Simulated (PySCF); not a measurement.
# C3H14OSi3: results and run times by method

C3H14OSi3 (SMILES CO[SiH](C)[SiH](C)[SiH3]) has 21 atoms, and is taken here as neutral and with spin multiplicity 1. An NMR calculation at the PBE0/pcSseg-1 level (210 basis functions) needed 34 s in PySCF, on 1 thread of an Intel Xeon at 2.8 GHz. Every run below took under a minute.

Neighbour distances include: Si–Si 2.31 to 2.32 Å, Si–O 1.63 Å, Si–C 1.91 Å, C–O 1.40 Å. NMR calculation, computed with PySCF 2.14.0 (with in-house routines). Settings: pcSseg-1 (210 functions); density fitting. PBE0 took 34 s on 1 thread of an Intel Xeon at 2.8 GHz. Result: mean C shielding 172.0 ppm, mean H shielding 29.41 ppm, HOMO–LUMO gap 7.56 eV.

Another geometry was used too. Neighbour distances include: Si–Si 2.34 to 2.37 Å, Si–O 1.61 Å, Si–C 1.92 to 1.93 Å, C–O 1.41 Å. Single point, run with PySCF 2.14.0 (with in-house routines). Settings: def2-SVP (180 functions); density fitting; continuum solvent, acetonitrile. BLYP took 13 s on 1 thread of an Intel Xeon at 2.8 GHz. Result: energy −1065.91410 hartree, HOMO–LUMO gap 4.99 eV, dipole 1.62 D.

Times are wall-clock times, each measured once on a host shared with other jobs, which makes it rough. Results belong to these settings; their convergence is not shown here.
